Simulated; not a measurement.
# The cost of calculations on C2HNaSi

C2HNaSi (SMILES [Na][C]1=[Si-][CH]1) has 5 atoms, and is taken here with a charge of −1 and with spin multiplicity 2. A run at the CCSD(T)/def2-SVPD level (90 basis functions) finished in 14 s, on 2 threads of an Arm Neoverse V1. Every run below took under a minute.

Neighbour distances: Si–C 1.80 to 1.91 Å, Na–C 2.38 Å, C–C 1.36 Å, C–H 1.10 Å. Single points, run with an electronic-structure code. Settings: unrestricted. Each run used 2 threads of an Arm Neoverse V1.

| Method | Basis | Energy (hartree) | Correlation energy (hartree) | Wall time | Notes |
| --- | --- | --- | --- | --- | --- |
| PBE0 | def2-TZVPD (161 functions) | −528.23716 | – | 11 s | also forces |
| MP2 | def2-TZVPPD (174 functions) | −527.63696 | −0.58476 | 10 s | 8 frozen orbitals |
| CCSD(T) | def2-SVPD (90 functions) | −527.21360 | −0.40396 | 14 s | 8 frozen orbitals |

No ratio to PBE0/def2-TZVPD is drawn for MP2/def2-TZVPPD or CCSD(T)/def2-SVPD, since the runs differ in settings. The highest filled level lies above zero in at least one run, where the extra charge is then held only by the finite basis.

The CCSD(T)/def2-SVPD run was launched with `dft run input.yaml --threads 2 --pin off --max-ram 4350MiB --events-out events.jsonl --progress --plain --runs-dir runs`.

Each time is the wall time of a single run on a host shared with other jobs, which makes it rough. The program was a development build of December 2026, and later builds may differ in speed. Unless noted, its times include a search for a lower state from other starts. The results hold for the settings shown, and need not be converged.
